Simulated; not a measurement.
# The cost of calculations on BSi32

The system is a supercell of composition BSi32. A run at the HSE06 level (33 atoms, 1×1×1 shifted k mesh) finished in 40 s, on 8 threads of an Intel Xeon Platinum 8259CL (Cascade Lake), building on an earlier run. Every run below took under a minute.

Cell: 33 atoms, edges of 9.474 Å, angles of 109.5°, 19.84 Å³ per atom. Single points with forces, computed with an electronic-structure code. Settings: a 1×1×1 shifted k mesh; spin-polarised; total moment held.
- PBE (plane waves to 550 eV with PAW): 3.0 s on one NVIDIA H100 GPU and 2 threads of an AMD EPYC 7R13 (Zen 3); gap 0.24 eV, largest force 0.029 eV/Å, net moment 1.00 μB
- r²SCAN (plane waves to 500 eV with PAW): 4.2 s on one NVIDIA H100 GPU and 2 threads of an AMD EPYC 7R13 (Zen 3); gap 0.44 eV, largest force 0.266 eV/Å, net moment 1.00 μB
- HSE06 (plane waves to 420 eV with PAW (an earlier set); started from an earlier run; also populations, field gradients and analysis of states): 40 s on 8 threads of an Intel Xeon Platinum 8259CL (Cascade Lake); largest force 0.291 eV/Å
- HSE06 (plane waves to 420 eV with PAW; started from an earlier run; also populations, field gradients and analysis of states): 25 s on one NVIDIA H100 GPU and 2 threads of an AMD EPYC 7R13 (Zen 3); largest force 0.290 eV/Å

No ratio to PBE is drawn for r²SCAN, HSE06 (CPU) or HSE06 (GPU), since the runs differ in hardware or settings. At one k point in this cell, the results of HSE06 (CPU) and HSE06 (GPU) may be off.

The HSE06 (CPU) run was launched with `dft run input.yaml --threads 8 --pin off --max-ram 18841MiB --backend cpu --events-out ev --progress --plain --runs-dir out`.

Each time is the wall time of a single run on a shared host, where other jobs can slow it. Other jobs may have used the GPU too. The times of the program are those of a development build of December 2026. With spin, its times can include a search for a lower state. Gaps lie between the cell's highest filled and lowest empty level on the k mesh. The 1×1×1 mesh is coarse, and a denser one would cost more. Results belong to these settings; their convergence is not shown here.
